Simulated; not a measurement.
# Timings for Zr2: PBE, RPA@PBE and more

Zr2 has 2 atoms, and is taken here as neutral and with spin multiplicity 7, which need not be its ground state. A run at the RPA@PBE/def2-TZVPP level (112 basis functions) finished in 9.0 s, on one NVIDIA H100 GPU and 2 threads of an AMD EPYC 7R13 (Zen 3).

Neighbour distances: Zr–Zr 2.39 Å. Single points, run with an electronic-structure code. Settings: def2-TZVPP (112 functions); unrestricted; core potential.

| Method | Energy (hartree) | Correlation energy (hartree) | Wall time | Hardware | Notes |
| --- | --- | --- | --- | --- | --- |
| PBE | −93.91000 | – | 7.0 s | 1 × NVIDIA H100 + 2 threads, AMD EPYC 7R13 (Zen 3) |  |
| r²SCAN | −93.91768 | – | 28 s | 1 × NVIDIA H100 + 2 threads, AMD EPYC 7R13 (Zen 3) |  |
| HF | −92.87635 | – | 32 s | 1 thread, AMD EPYC 7R13 (Zen 3) |  |
| B3LYP | −93.89390 | – | 11 s | 1 × NVIDIA H100 + 2 threads, AMD EPYC 7R13 (Zen 3) |  |
| PBE0 | −93.84267 | – | 22 s | 1 × NVIDIA H100 + 2 threads, AMD EPYC 7R13 (Zen 3) |  |
| ωB97M-V | −93.67701 | – | 17 s | 1 × NVIDIA H100 + 2 threads, AMD EPYC 7R13 (Zen 3) |  |
| B2PLYP | −93.53948 | – | 5.5 s | 1 × NVIDIA H100 + 2 threads, AMD EPYC 7R13 (Zen 3) | 8 frozen orbitals |
| RPA@PBE | −93.17779 | −0.38076 | 9.0 s | 1 × NVIDIA H100 + 2 threads, AMD EPYC 7R13 (Zen 3) | 8 frozen orbitals |

No ratio to PBE is drawn for the higher levels, because of searches for a lower state. ⟨S²⟩ of the unrestricted determinant reaches 12.43, against 12.00 for a pure spin state.

The RPA@PBE run was launched with `dft run in.yaml --threads 2 --pin off --events-out ev --progress --plain --max-ram 16896MiB --backend cuda --devices 0, --max-vram 18GiB`.

Times are wall-clock times, each measured once on a host shared with other jobs, which makes it rough. Other jobs may have used the GPU too. The program was a development build of December 2026, and later builds may differ in speed. Unless noted, its times include a search for a lower state from other starts. The results hold for the settings shown, and need not be converged.
